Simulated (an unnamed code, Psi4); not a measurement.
The cost of calculations on InPH6

InPH6 has 8 atoms, and is taken here as neutral and with spin multiplicity 3, which need not be its ground state.

Neighbour distances: In–P 2.84 Å, In–H 1.74 Å, P–H 1.41 Å. Single points, run with the unnamed code. Settings: def2-TZVP (123 functions); unrestricted; no search from other starts; core potential. Each one ran with 4 threads of an Arm Neoverse V1.

Method     Energy (hartree)  Wall time  Notes
PBE-D4     −534.68987        2.0 s      started from an earlier run
r²SCAN-D4  −534.89413        8.5 s      started from an earlier run
PBE0-D4    −534.71642        4.7 s

No ratio to PBE-D4 is drawn for r²SCAN-D4 or PBE0-D4, because of different settings or a start from an earlier run.

Another geometry was used too. Neighbour distances: In–P 2.74 Å, In–H 1.69 Å, P–H 1.38 Å. Single points, computed with Psi4 1.11. Settings: def2-SVP (74 functions); unrestricted; core potential. Each one ran with 1 thread of an AMD EPYC 7571.

Method      Energy (hartree)  Correlation energy (hartree)  Notes
DSD-PBEP86  −533.90673        –                             9 frozen orbitals; density fitting for correlation
MP3         −533.31755        −0.27097                      9 frozen orbitals

The MP3/def2-SVP run was launched with:
    python job.py

Times are wall-clock times, each measured once on a shared host, where other jobs can slow it. The unnamed code was a development build of December 2026, and later builds may differ in speed. Results belong to these settings; their convergence is not shown here.
